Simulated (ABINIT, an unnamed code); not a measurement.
# What LDA and G₀W₀@LDA cost for SrBr2

The system is a crystal of composition SrBr2. A run at the G₀W₀@LDA level (3 atoms, 5×5×1 k mesh) needed 14 min in ABINIT, on 1 thread of an Arm Neoverse V1.

Cell: 3 atoms, space group P-6m2, edges of 3.158, 3.158 and 14.045 Å, angles of 90°, 90° and 120°, 40.43 Å³ per atom. Single points, run with ABINIT 10.8.3 (patched build). Settings: plane waves to 707 eV with PseudoDojo NC SR LDA v0.4.1 standard; no spin polarisation. Each one ran with 1 thread of an Arm Neoverse V1.

| Method | k mesh | Gap (eV) | Largest force (eV/Å) | Wall time | Notes |
| --- | --- | --- | --- | --- | --- |
| LDA | 7×7×2 | 2.89 | 11.606 | 62 s | also forces |
| G₀W₀@LDA | 5×5×1 | 55.58 | – | 14 min | 182 bands; screening to 141 eV; Godby-Needs plasmon pole |

No cost ratio is given, since the runs differ in settings. The 55.58 eV of G₀W₀@LDA is a quasiparticle gap; its starting point has 3.10 eV. The forces show that the atoms are well away from equilibrium.

Starting cell: 3 atoms, space group P-6m2, edges of 4.284, 4.284 and 7.984 Å, angles of 90°, 90° and 120°, 42.30 Å³ per atom. Relaxation of cell and atoms, run with the unnamed code. Further output: fields on a grid. Settings: plane waves to 500 eV with PAW; a 6×6×4 k mesh; no spin polarisation; r²SCAN+rVV10. Result: relaxed volume 40.06 Å³/atom, gap 4.38 eV.

The G₀W₀@LDA run was launched with `abinit run.abi > log 2>&1`.

Each time is the wall time of a single run on a shared host, where other jobs can slow it. The unnamed code was a development build of December 2026. Gaps are read on the k mesh, which can miss the band edges. The results hold for the settings shown, and need not be converged.
